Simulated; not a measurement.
# YRh5: results and run times by method

The system is a crystal of composition YRh5. A relaxation of cell and atoms at the r²SCAN level (6 atoms, 12×12×8 k mesh) needed 6.7 min, on 1 thread of an Arm Neoverse V1. Every run below took under ten minutes.

Starting cell: 6 atoms, space group P6/mmm, edges of 5.141, 5.141 and 4.294 Å, angles of 90°, 90° and 120°, 16.38 Å³ per atom. Relaxations of cell and atoms, run with an electronic-structure code. Settings: no spin polarisation. Hardware for each run: 1 thread of an Arm Neoverse V1.

| Method | Basis | k mesh | Relaxed volume (Å³/atom) | Gap (eV) | Wall time | Notes |
| --- | --- | --- | --- | --- | --- | --- |
| PBE | PAW, 420 eV | 6×6×4 | 17.02 | none | 34 s |  |
| PBEsol | PAW, 420 eV | 12×12×8 | 16.35 | none | 2.4 min |  |
| r²SCAN | PAW, 500 eV | 12×12×8 | 16.63 | none | 6.7 min | also fields on a grid |

No ratio to PBE is drawn for r²SCAN, since the runs differ in settings.

The r²SCAN run was launched with `dft run input.yaml --threads 1 --pin off --max-ram 2560MiB --backend cpu --events-out ev --progress --plain --runs-dir out`.

Each time is the wall time of a single run on a shared host, where other jobs can slow it. The times of the program are those of a development build of December 2026. Results belong to these settings; their convergence is not shown here.
